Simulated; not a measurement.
# Si55O108 at 2 levels of theory: results, times and hardware

The system is a supercell of composition Si55O108 with a charge of +2 per cell. A run at the HSE06 level (163 atoms, 1×1×1 shifted k mesh) needed 77 s, on one NVIDIA GB200 GPU and 8 threads of an Arm Neoverse V2. Every run below took under five minutes.

Cell: 163 atoms, edges of 14.852, 14.852 and 10.886 Å, angles of 90°, 90° and 120°, 12.76 Å³ per atom. Single point with forces, populations and analysis of states, computed with an electronic-structure code. Settings: plane waves to 420 eV with PAW; a 1×1×1 shifted k mesh; no spin polarisation; symmetry off. HSE06 took 77 s on one NVIDIA GB200 GPU and 8 threads of an Arm Neoverse V2. Result: gap 5.46 eV, largest force 0.426 eV/Å.

Starting cell: 163 atoms, edges of 14.852, 14.852 and 10.886 Å, angles of 90°, 90° and 120°, 12.76 Å³ per atom. Its atoms' positions may differ from those above. Relaxation of the atoms, computed with an electronic-structure code. Further output: populations. Settings: plane waves to 420 eV with PAW; a 1×1×1 shifted k mesh; no spin polarisation; symmetry off. PBEsol took 37 s on one NVIDIA GB200 GPU and 8 threads of an Arm Neoverse V2. Result: gap 4.13 eV.

The HSE06 run was launched with `dft run in.yaml --threads 8 --pin off --max-ram 118750MiB --runs-dir r --events-out ev --progress --plain --backend cuda --devices 0, --max-vram 170GiB`.

Times are wall-clock times, each measured once on a host shared with other jobs, which makes it rough. Other jobs may have used the GPU too. The times of the program are those of a development build of December 2026. Gaps lie between the cell's highest filled and lowest empty level on the k mesh. The results hold for the settings shown, and need not be converged.
